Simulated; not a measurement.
# The cost of calculations on Li5

Li5 has 5 atoms, and is taken here with a charge of +1 and with spin multiplicity 1. A run at the CCSD(T)/def2-TZVPP level (95 basis functions) finished in 2.0 s, on 4 threads of an Arm Neoverse V1, building on an earlier run. Every run below took under ten seconds.

Neighbour distances: Li–Li 2.81 Å. No bond of normal length joins Li, Li3 and Li, which come within 3.24 Å. Single points, run with an electronic-structure code. Each one ran with 4 threads of an Arm Neoverse V1.

| Method | Basis | Energy (hartree) | Correlation energy (hartree) | HOMO–LUMO gap (eV) | Wall time | Notes |
| --- | --- | --- | --- | --- | --- | --- |
| PBE | def2-TZVP (70 functions) | −37.28234 | – | 0.86 | 0.45 s | no search from other starts; started from an earlier run |
| revPBE | def2-TZVP (70 functions) | −37.39991 | – | 0.89 | 0.45 s | no search from other starts; started from an earlier run |
| B97M-V | def2-TZVP (70 functions) | −37.51775 | – | 0.71 | 2.0 s | no search from other starts; started from an earlier run |
| r²SCAN | def2-TZVP (70 functions) | −37.36712 | – | 1.08 | 1.1 s | no search from other starts; started from an earlier run; also forces |
| HF | STO-3G (25 functions) | −36.54331 | – | 5.51 | 0.10 s | no search from other starts |
| CAM-B3LYP | def2-TZVP (70 functions) | −37.32319 | – | 3.54 | 0.55 s | no search from other starts; started from an earlier run |
| HSE06 | def2-SVPD (60 functions) | −37.27381 | – | – | 0.35 s | no search from other starts |
| PBE0 | def2-TZVP (70 functions) | −37.30518 | – | 1.94 | 0.55 s | started from an earlier run |
| B2PLYP | def2-TZVP (70 functions) | −37.35552 | – | – | 0.65 s | no frozen orbitals; no search from other starts; started from an earlier run |
| MP2 | def2-TZVP (70 functions) | −37.25807 | −0.18702 | – | 0.20 s | no frozen orbitals; no search from other starts; started from an earlier run |
| RPA@PBE | def2-TZVP (70 functions) | −37.48330 | −0.42402 | – | 0.75 s | no frozen orbitals; no search from other starts; started from an earlier run |
| CCSD(T) | def2-TZVPP (95 functions) | −37.32120 | −0.24591 | – | 2.0 s | no frozen orbitals; no search from other starts; started from an earlier run |

No ratio to PBE/def2-TZVP is drawn for the higher levels, because of different settings or a start from an earlier run.

The CCSD(T)/def2-TZVPP run was launched with `dft run in.yaml --threads 4 --pin off --events-out ev --progress --plain --max-ram 3916MiB`.

Times are wall-clock times, each measured once on a shared host, where other jobs can slow it. The program was a development build of December 2026, and later builds may differ in speed. Unless noted, its times include a search for a lower state from other starts. Results belong to these settings; their convergence is not shown here.
